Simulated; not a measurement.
# How long does CCSD(T) take for BSiNH?

BSiNH has 4 atoms, and is taken here with a charge of +1 and with spin multiplicity 5, which need not be its ground state. A run at the CCSD(T)/def2-QZVPP level (214 basis functions) took 4.2 min, on 4 threads of an Arm Neoverse V2. Every run below took under five minutes.

Neighbour distances: Si–N 1.54 Å, B–Si 1.82 Å, N–H 1.00 Å. Single points, computed with an electronic-structure code.

| Method | Basis | Energy (hartree) | Correlation energy (hartree) | Wall time | Hardware | Notes |
| --- | --- | --- | --- | --- | --- | --- |
| PBE | cc-pVDZ (51 functions) | −368.84928 | – | 3.0 s | 1 thread, Arm Neoverse V2 | unrestricted |
| r²SCAN | cc-pVDZ (51 functions) | −369.04260 | – | 7.5 s | 1 thread, Arm Neoverse V2 | unrestricted; also forces |
| HF | cc-pVDZ (51 functions) | −368.15257 | – | 1.1 s | 1 thread, Arm Neoverse V2 | unrestricted |
| B3LYP | cc-pVDZ (51 functions) | −369.11659 | – | 2.6 s | 1 thread, Arm Neoverse V2 | unrestricted |
| CAM-B3LYP | cc-pVDZ (51 functions) | −369.05247 | – | 3.1 s | 1 thread, Arm Neoverse V2 | unrestricted |
| r²SCAN0 | cc-pVDZ (51 functions) | −369.02938 | – | 7.0 s | 1 thread, Arm Neoverse V2 | unrestricted |
| B2PLYP | cc-pVDZ (51 functions) | −368.89232 | – | 4.7 s | 1 thread, Arm Neoverse V2 | 7 frozen orbitals; unrestricted |
| MP2 | 6-31G (33 functions) | −368.18881 | −0.14056 | 1.3 s | 1 thread, Arm Neoverse V2 | 7 frozen orbitals; restricted open-shell; also forces |
| RPA@PBE | cc-pVDZ (51 functions) | −368.55006 | −0.42291 | 6.0 s | 1 thread, Arm Neoverse V2 | 7 frozen orbitals; unrestricted |
| CCSD(T) | cc-pVDZ (51 functions) | −368.41441 | −0.26184 | 27 s | 1 thread, Arm Neoverse V2 | 7 frozen orbitals; unrestricted; also forces |
| CCSD(T) | def2-TZVPP (118 functions) | −368.51711 | −0.32064 | 30 s | 1 × NVIDIA H100 + 2 threads, AMD EPYC 7R13 (Zen 3) | 7 frozen orbitals; unrestricted |
| CCSD(T) | def2-QZVPP (214 functions) | −368.54940 | −0.34063 | 4.2 min | 4 threads, Arm Neoverse V2 | 7 frozen orbitals; unrestricted |
| CCSDT(Q) | cc-pVDZ (51 functions) | −368.41684 | −0.26426 | 81 s | 1 thread, Arm Neoverse V2 | 7 frozen orbitals; unrestricted |

No ratio to PBE/cc-pVDZ is drawn for the higher levels, because of different hardware or settings or searches for a lower state. CCSDT(Q)/cc-pVDZ lies 2.43 millihartree below CCSD(T)/cc-pVDZ.

The CCSD(T)/def2-QZVPP run was launched with `dft run in.yaml --threads 4 --pin off --events-out ev --progress --plain --max-ram 9574MiB`.

Times are wall-clock times, each measured once on a shared host, where other jobs can slow it. Other jobs may have used the GPU too. The program was a development build of December 2026, and later builds may differ in speed. Unless noted, its times include a search for a lower state from other starts. Results belong to these settings; their convergence is not shown here.
